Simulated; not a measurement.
# CH6BGa: results and run times by method

CH6BGa has 9 atoms, and is taken here with a charge of +1 and with spin multiplicity 2. A run at the ωB97/cc-pVTZ level (187 basis functions) needed 2.7 min, on 2 threads of an Arm Neoverse V2.

Neighbour distances include: Ga–C 2.01 Å, B–C 1.51 Å, Ga–H 1.57 Å, C–H 1.09 Å. Single point with forces, run with an electronic-structure code. Settings: def2-mTZVPP (104 functions); unrestricted. ωB97X-V took 12 s on 2 threads of an Arm Neoverse V2. Result: energy −1990.82531 hartree.

Another geometry was used too. Neighbour distances include: Ga–C 2.10 Å, B–C 1.48 Å, Ga–H 1.52 to 1.55 Å, C–H 1.08 to 1.12 Å. The geometry need not be a minimum. Single point with forces, run with an electronic-structure code. Settings: cc-pVTZ (187 functions); unrestricted; scalar-relativistic. ωB97 took 2.7 min on 2 threads of an Arm Neoverse V2. Result: energy −2006.26390 hartree.

The ωB97/cc-pVTZ run was launched with `dft run in.yaml --threads 2 --pin off --events-out ev --progress --plain --max-ram 4352MiB`.

Each time is the wall time of a single run on a shared host, where other jobs can slow it. The program was a development build of December 2026, and later builds may differ in speed. Unless noted, its times include a search for a lower state from other starts. Results belong to these settings; their convergence is not shown here.
